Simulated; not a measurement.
# How long does PBE0 take for SiNH4OCl3?

SiNH4OCl3 has 10 atoms, and is taken here as neutral and with spin multiplicity 1. A geometry optimisation at the PBE0-D4/6-31G* level (114 basis functions) needed 56 s, on 4 threads of an Intel Xeon Platinum 8259CL (Cascade Lake). Every run below took under a minute.

Neighbour distances at the start: Si–Cl 2.04 to 2.06 Å, Si–N 1.77 Å, O–H 0.97 to 0.98 Å, N–H 1.01 Å. No bond of normal length joins SiNH2Cl3 and H2O, which come within 2.13 Å. Geometry optimisation, computed with an electronic-structure code. Settings: 6-31G* (114 functions). PBE0-D4 took 56 s on 4 threads of an Intel Xeon Platinum 8259CL (Cascade Lake). Result: energy −1801.87936 hartree, dipole 2.09 D.

Neighbour distances at the start: Si–Cl 2.10 to 2.13 Å, Si–N 1.80 Å, O–H 1.01 to 1.03 Å, N–H 1.06 to 1.07 Å. No bond of normal length joins SiNH2Cl3 and H2O, which come within 2.32 Å. Geometry optimisation, run with an electronic-structure code. Settings: STO-3G (50 functions); unrestricted. PBE took 28 s on 1 thread of an AMD EPYC 9R45 (Zen 5). Result: energy −1781.54853 hartree, dipole 5.91 D.

The PBE0-D4/6-31G* run was launched with `dft run input.yaml --threads 4 --pin off --max-ram 5120MiB --backend cpu --events-out ev --progress --plain --runs-dir out`.

Each time is the wall time of a single run on a host shared with other jobs, which makes it rough. The program was a development build of December 2026, and later builds may differ in speed. Unless noted, its times include a search for a lower state from other starts. Results belong to these settings; their convergence is not shown here.
